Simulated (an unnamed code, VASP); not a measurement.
# How long does HSE06 take for C63?

The system is a supercell of composition C63 with a charge of +1 per cell. A run at the HSE06 level (63 atoms, 1×1×1 shifted k mesh) needed 12 s in the unnamed code, on one NVIDIA GB300 GPU and 8 threads of an Arm Neoverse V2.

Cell: 63 atoms, edges of 7.108 Å, angles of 90°, 5.70 Å³ per atom. Single point with forces, populations and analysis of states, run with the unnamed code. Settings: plane waves to 420 eV with PAW; a 1×1×1 shifted k mesh; spin-polarised; symmetry off. HSE06 took 12 s on one NVIDIA GB300 GPU and 8 threads of an Arm Neoverse V2. Result: largest force 0.169 eV/Å.

At one k point in this cell, the results of HSE06 may be off.

Another structure of this composition: 63 atoms, edges of 7.140 Å, angles of 90°, 5.78 Å³ per atom. Single point with forces, stress, populations and fields on a grid, computed with VASP 6.6.1. Settings: plane waves to 520 eV with PAW (C); a 2×2×2 k mesh; spin-polarised; PBEsol. Result: no gap, largest force 0.046 eV/Å.

The HSE06 run was launched with `dft run in.yaml --threads 8 --pin off --max-ram 118750MiB --runs-dir r --events-out ev --progress --plain --backend cuda --devices 0,`.

Each time is the wall time of a single run on a host shared with other jobs, which makes it rough. Other jobs may have used the GPU too. The times of the unnamed code are those of a development build of December 2026. With spin, its times can include a search for a lower state. The 1×1×1 mesh is coarse, and a denser one would cost more. Results belong to these settings; their convergence is not shown here.
